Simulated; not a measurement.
# C2H11BSi2: results and run times by method

C2H11BSi2 (SMILES BC[SiH](C)[SiH3]) has 16 atoms, and is taken here as neutral and with spin multiplicity 1. A run at the CCSD(T)/def2-SVP level (133 basis functions) needed 8.1 s, on 2 threads of an Intel Xeon 6975P-C (Granite Rapids). Every run below took under ten seconds.

Neighbour distances include: Si–Si 2.36 Å, Si–C 1.89 to 1.93 Å, B–C 1.54 Å, Si–H 1.49 to 1.50 Å. Single points, computed with an electronic-structure code. Hardware for each run: 2 threads of an Intel Xeon 6975P-C (Granite Rapids).
- MP2 (def2-TZVPP, 331 functions; 13 frozen orbitals): 7.8 s; energy −685.45862 hartree, correlation energy −0.71279 hartree
- CCSD(T) (def2-SVP, 133 functions; 13 frozen orbitals): 8.1 s; energy −685.10790 hartree, correlation energy −0.68158 hartree

No ratio is drawn from the two times, since the runs differ in settings.

Another geometry was used too. Neighbour distances include: Si–Si 2.32 Å, Si–C 1.91 to 1.93 Å, B–C 1.54 Å, Si–H 1.47 to 1.48 Å. Single point, run with an electronic-structure code. Settings: def2-SVP (133 functions); no search from other starts. r²SCAN-D4 took 2.3 s on 2 threads of an Intel Xeon 6975P-C (Granite Rapids). Result: energy −686.26475 hartree, HOMO–LUMO gap 5.53 eV.

The CCSD(T)/def2-SVP run was launched with `dft run input.yaml --threads 2 --pin off --max-ram 5220MiB --events-out events.jsonl --progress --plain --runs-dir runs`.

Times are wall-clock times, each measured once on a host shared with other jobs, which makes it rough. The program was a development build of December 2026, and later builds may differ in speed. Unless noted, its times include a search for a lower state from other starts. Results belong to these settings; their convergence is not shown here.
